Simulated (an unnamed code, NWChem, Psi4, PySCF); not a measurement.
# CH3Br: results and run times by method

CH3Br has 5 atoms, and is taken here with a charge of +1 and with spin multiplicity 2. A run at the CCSD(T)/cc-pVTZ level (115 basis functions) finished in 4.7 min in the unnamed code, on 1 thread of an Arm Neoverse V1.

Neighbour distances: C–Br 1.93 Å, C–H 1.09 Å. Single points, computed with the unnamed code. Settings: unrestricted. Each one ran with 1 thread of an Arm Neoverse V1.

| Method | Basis | Energy (hartree) | Correlation energy (hartree) | Wall time | Notes |
| --- | --- | --- | --- | --- | --- |
| PBE | cc-pVTZ (115 functions) | −2613.29542 | – | 83 s |  |
| revPBE | cc-pVTZ (115 functions) | −2613.51208 | – | 50 s |  |
| r²SCAN | STO-3G (26 functions) | −2585.17989 | – | 70 s |  |
| HF | cc-pVTZ (115 functions) | −2611.73949 | – | 58 s |  |
| B3LYP | cc-pVTZ (115 functions) | −2613.77067 | – | 3.3 min |  |
| BHLYP | cc-pVTZ (115 functions) | −2613.70509 | – | 2.6 min |  |
| PBE0 | cc-pVTZ (115 functions) | −2613.38965 | – | 3.9 min |  |
| B2PLYP | cc-pVTZ (115 functions) | −2613.29985 | – | 4.1 min | 10 frozen orbitals |
| MP2 | cc-pVTZ (115 functions) | −2612.10862 | −0.36912 | 99 s | 10 frozen orbitals |
| CCSD(T) | cc-pVTZ (115 functions) | −2612.15234 | −0.41284 | 4.7 min | 10 frozen orbitals |
| CCSDT | STO-3G (26 functions) | −2583.61173 | −0.08317 | 3.9 s | 10 frozen orbitals |
| CCSDT(Q) | STO-3G (26 functions) | −2583.61180 | −0.08324 | 4.8 s | 10 frozen orbitals |
| full CI | STO-3G (26 functions) | −2583.61181 | – | 1.7 min | 10 frozen orbitals |

No ratio to PBE/cc-pVTZ is drawn for the higher levels, because of different settings or searches for a lower state. MP2/cc-pVTZ gives 89 % of the correlation energy of CCSD(T)/cc-pVTZ.

The geometry is the same as above. Single points, run with Psi4 1.11. Settings: cc-pVTZ (115 functions); unrestricted.

| Method | Energy (hartree) | Correlation energy (hartree) | Hardware | Notes |
| --- | --- | --- | --- | --- |
| PBE | −2613.29542 | – | 1 thread, Intel Xeon Platinum 8259CL (Cascade Lake) |  |
| M06-L | −2613.64372 | – | 1 thread, Intel Xeon 6975P-C (Granite Rapids) |  |
| HF | −2611.73949 | – | 1 thread, Intel Xeon Platinum 8259CL (Cascade Lake) |  |
| ωB97M-V | −2613.56471 | – | 1 thread, Intel Xeon 6975P-C (Granite Rapids) |  |
| B2PLYP | −2613.29984 | – | 1 thread, Intel Xeon 6975P-C (Granite Rapids) | 10 frozen orbitals; density fitting for correlation |
| MP2 | −2612.10862 | −0.36912 | 1 thread, Intel Xeon Platinum 8259CL (Cascade Lake) | 10 frozen orbitals |
| MP3 | −2612.13386 | −0.39437 | 1 thread, AMD EPYC 7571 | 10 frozen orbitals |

No ratio to PBE is drawn for the higher levels, since the runs differ in hardware or settings.

The geometry is the same as above. Single points, computed with NWChem 7.3.0. Settings: cc-pVTZ (115 functions); unrestricted.

| Method | Energy (hartree) | Hardware | Notes |
| --- | --- | --- | --- |
| PBE | −2613.29542 | 1 thread, Intel Xeon 6975P-C (Granite Rapids) |  |
| M06-L | −2613.64364 | 1 thread, AMD EPYC 9R14 (Zen 4) |  |
| PBE0 | −2613.38965 | 1 thread, AMD EPYC 9R14 (Zen 4) |  |
| B2PLYP | −2613.29985 | 1 thread, AMD EPYC 9R45 (Zen 5) | 10 frozen orbitals |

The geometry is the same as above. Single points, computed with PySCF 2.14.0. Settings: cc-pVTZ (115 functions); unrestricted. Each run used 1 thread of an Arm Neoverse V1.

| Method | Energy (hartree) | Notes |
| --- | --- | --- |
| PBE | −2613.29542 |  |
| r²SCAN | −2613.69587 |  |
| B3LYP | −2613.77066 |  |
| B2PLYP | −2613.29985 | 10 frozen orbitals |

The CCSD(T)/cc-pVTZ run was launched with `dft run job.yaml --threads 1 --pin off --max-ram 3480MiB --events-out events.jsonl --progress --plain --runs-dir runs`.

Each time is the wall time of a single run on a host shared with other jobs, which makes it rough. The unnamed code was a development build of December 2026, and later builds may differ in speed. Unless noted, its times include a search for a lower state from other starts. The results hold for the settings shown, and need not be converged.
